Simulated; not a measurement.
# How long does HSE06 take for ScSi11O24?

The system is a supercell of composition ScSi11O24 with a charge of −1 per cell. A run at the HSE06 level (36 atoms, 1×1×1 shifted k mesh) took 39 s, on 8 threads of an Intel Xeon at 2.5 GHz (Skylake/Cascade Lake), building on an earlier run. Every run below took under a minute.

Cell: 36 atoms, edges of 7.454, 7.454 and 10.042 Å, angles of 70.3°, 70.3° and 71.4°, 13.36 Å³ per atom. Single points with forces, computed with an electronic-structure code. Settings: a 1×1×1 shifted k mesh; no spin polarisation. Each one ran with 8 threads of an Intel Xeon at 2.5 GHz (Skylake/Cascade Lake).
- PBE (plane waves to 550 eV with PAW (an earlier set)): 10 s; gap 5.64 eV, largest force 0.020 eV/Å
- r²SCAN (plane waves to 500 eV with PAW (an earlier set)): 11 s; gap 6.25 eV, largest force 0.476 eV/Å
- HSE06 (plane waves to 420 eV with PAW (an earlier set); started from an earlier run; also populations and analysis of states): 39 s; gap 7.42 eV, largest force 0.604 eV/Å

No ratio to PBE is drawn for r²SCAN or HSE06, since the runs differ in settings.

The HSE06 run was launched with `dft run input.yaml --threads 8 --pin off --max-ram 19783MiB --backend cpu --events-out ev --progress --plain --runs-dir out`.

Each time is the wall time of a single run on a shared host, where other jobs can slow it. The times of the program are those of a development build of December 2026. Gaps lie between the cell's highest filled and lowest empty level on the k mesh. The 1×1×1 mesh is coarse, and a denser one would cost more. The results hold for the settings shown, and need not be converged.
